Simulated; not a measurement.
# How long does r²SCAN take for C2H3AlBF?

C2H3AlBF (SMILES C#C[BH][AlH][F]) has 8 atoms, and is taken here as neutral and with spin multiplicity 1. A run at the r²SCAN-D4/def2-SVP level (89 basis functions) took 4.2 s, on 1 thread of an Intel Xeon at 2.5 GHz (Skylake/Cascade Lake). Every run below took under ten seconds.

Neighbour distances include: Al–F 1.65 Å, Al–B 2.08 Å, C–C 1.21 Å, B–C 1.49 Å. Single points, computed with an electronic-structure code. Each one ran with 1 thread of an Intel Xeon at 2.5 GHz (Skylake/Cascade Lake).

| Method | Basis | Energy (hartree) | Wall time | Notes |
| --- | --- | --- | --- | --- |
| r²SCAN-D4 | def2-SVP (89 functions) | −444.73567 | 4.2 s | no search from other starts |
| HF | STO-3G (32 functions) | −437.91172 | 0.63 s |  |

No ratio is drawn from the two times, since the runs differ in settings.

The r²SCAN-D4/def2-SVP run was launched with `dft run input.yaml --threads 1 --pin off --max-ram 2610MiB --events-out events.jsonl --progress --plain --runs-dir runs`.

Each time is the wall time of a single run on a host shared with other jobs, which makes it rough. The program was a development build of December 2026, and later builds may differ in speed. Unless noted, its times include a search for a lower state from other starts. Results belong to these settings; their convergence is not shown here.
